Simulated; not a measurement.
# Timings for C4H8SSe: HF and r²SCAN

C4H8SSe (SMILES C=C(C[SeH])SC) has 14 atoms, and is taken here as neutral and with spin multiplicity 1. A run at the r²SCAN-D4/def2-SVP level (146 basis functions) took 2.2 s, on 4 threads of an Arm Neoverse V1.

Neighbour distances include: C–Se 2.01 Å, C–S 1.78 to 1.82 Å, C–C 1.33 to 1.49 Å, Se–H 1.45 Å. Single points, computed with an electronic-structure code. Hardware for each run: 4 threads of an Arm Neoverse V1.

| Method | Basis | Energy (hartree) | Wall time | Notes |
| --- | --- | --- | --- | --- |
| r²SCAN-D4 | def2-SVP (146 functions) | −2956.28828 | 2.2 s | no search from other starts |
| HF | STO-3G (55 functions) | −2920.96590 | 0.28 s |  |

No cost ratio is given, since the runs differ in settings.

The r²SCAN-D4/def2-SVP run was launched with `dft run input.yaml --threads 4 --pin off --max-ram 7830MiB --events-out events.jsonl --progress --plain --runs-dir runs`.

Times are wall-clock times, each measured once on a host shared with other jobs, which makes it rough. The times of the program are those of a development build of December 2026. Unless noted, its times include a search for a lower state from other starts. Results belong to these settings; their convergence is not shown here.
